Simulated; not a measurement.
Ga3As: results and run times by method

The system is a periodic cell of composition Ga3As. A run at the r²SCAN level (4 atoms, 10×10×8 k mesh) took 4.2 min, on 1 thread of an Intel Xeon 6975P-C (Granite Rapids).

Cell: 4 atoms, edges of 3.838, 3.839 and 6.109 Å, angles of 108.2°, 108.2° and 90.6°, 20.17 Å³ per atom. Single points with forces, stress, bands on a path, DOS, Bader charges and populations, computed with an electronic-structure code. Settings: a 10×10×8 k mesh; no spin polarisation. Hardware for each run: 1 thread of an Intel Xeon 6975P-C (Granite Rapids).

Method  Basis        Gap (eV)  Pressure (GPa)  Largest force (eV/Å)  Wall time  Notes
PBE     PAW, 420 eV  none      0.0             0.003                 2.5 min    also fields on a grid
r²SCAN  PAW, 500 eV  none      −2.5            0.093                 4.2 min

No cost ratio is given, since the runs differ in settings.

The r²SCAN run was launched with:
    dft run input.yaml --threads 1 --pin off --max-ram 2560MiB --backend cpu --events-out ev --progress --plain --runs-dir out

Times are wall-clock times, each measured once on a shared host, where other jobs can slow it. The program was a development build of December 2026, and later builds may differ in speed. The results hold for the settings shown, and need not be converged.
